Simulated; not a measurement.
In47P48 at 2 levels of theory: results, times and hardware

The system is a supercell of composition In47P48 with a charge of −1 per cell. A run at the HSE06 level (95 atoms, 1×1×1 shifted k mesh) took 3.0 min, on one NVIDIA H100 GPU and 4 threads of an AMD EPYC 7R13 (Zen 3).

Cell: 95 atoms, edges of 12.447, 14.373 and 13.616 Å, angles of 90°, 25.64 Å³ per atom. Single point with forces, populations and analysis of states, computed with an electronic-structure code. Settings: plane waves to 420 eV with PAW; a 1×1×1 shifted k mesh; no spin polarisation; symmetry off. HSE06 took 3.0 min on one NVIDIA H100 GPU and 4 threads of an AMD EPYC 7R13 (Zen 3). Result: largest force 0.211 eV/Å.

At one k point in this cell, the results of HSE06 may be off.

Starting cell: 95 atoms, edges of 12.447, 14.373 and 13.616 Å, angles of 90°, 25.64 Å³ per atom. Its atoms' positions may differ from those above. Relaxation of the atoms, run with an electronic-structure code. Further output: populations. Settings: plane waves to 420 eV with PAW; a 1×1×1 shifted k mesh; no spin polarisation; symmetry off. PBEsol took 30 s on one NVIDIA H100 GPU and 4 threads of an AMD EPYC 7R13 (Zen 3). Result: gap 0.11 eV.

The HSE06 run was launched with:
    dft run in.yaml --threads 4 --pin off --max-ram 42750MiB --runs-dir r --events-out ev --progress --plain --backend cuda --devices 0, --max-vram 37GiB

Each time is the wall time of a single run on a shared host, where other jobs can slow it. Other jobs may have used the GPU too. The program was a development build of December 2026, and later builds may differ in speed. Gaps lie between the cell's highest filled and lowest empty level on the k mesh. The results hold for the settings shown, and need not be converged.
